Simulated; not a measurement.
# C5H4ClNSi: results and run times by method

C5H4ClNSi (SMILES N#CC1=CC=C[SiH]1Cl) has 12 atoms, and is taken here as neutral and with spin multiplicity 1. A run at the CCSD(T)/def2-SVP level (140 basis functions) finished in 64 s, on 2 threads of an Intel Xeon at 2.5 GHz (Skylake/Cascade Lake). Every run below took under five minutes.

Neighbour distances include: Si–Cl 2.07 Å, Si–C 1.87 to 1.89 Å, C–N 1.16 Å, C–C 1.35 to 1.48 Å. Single points, computed with an electronic-structure code. Each run used 2 threads of an Intel Xeon at 2.5 GHz (Skylake/Cascade Lake).
- MP2 (def2-TZVPP, 326 functions; 16 frozen orbitals): 58 s; energy −995.93641 hartree, correlation energy −1.25403 hartree
- CCSD(T) (def2-SVP, 140 functions; 16 frozen orbitals): 64 s; energy −995.24802 hartree, correlation energy −1.10450 hartree

No ratio is drawn from the two times, since the runs differ in settings.

Another geometry was used too. Neighbour distances include: Si–Cl 2.01 Å, Si–C 1.89 to 1.91 Å, C–N 1.15 Å, C–C 1.34 to 1.45 Å. Single point, computed with an electronic-structure code. Settings: def2-SVP (140 functions); no search from other starts. r²SCAN-D4 took 7.5 s on 2 threads of an Intel Xeon at 2.5 GHz (Skylake/Cascade Lake). Result: energy −996.76676 hartree, HOMO–LUMO gap 2.94 eV.

The CCSD(T)/def2-SVP run was launched with `dft run input.yaml --threads 2 --pin off --max-ram 5220MiB --events-out events.jsonl --progress --plain --runs-dir runs`.

Each time is the wall time of a single run on a host shared with other jobs, which makes it rough. The times of the program are those of a development build of December 2026. Unless noted, its times include a search for a lower state from other starts. Results belong to these settings; their convergence is not shown here.
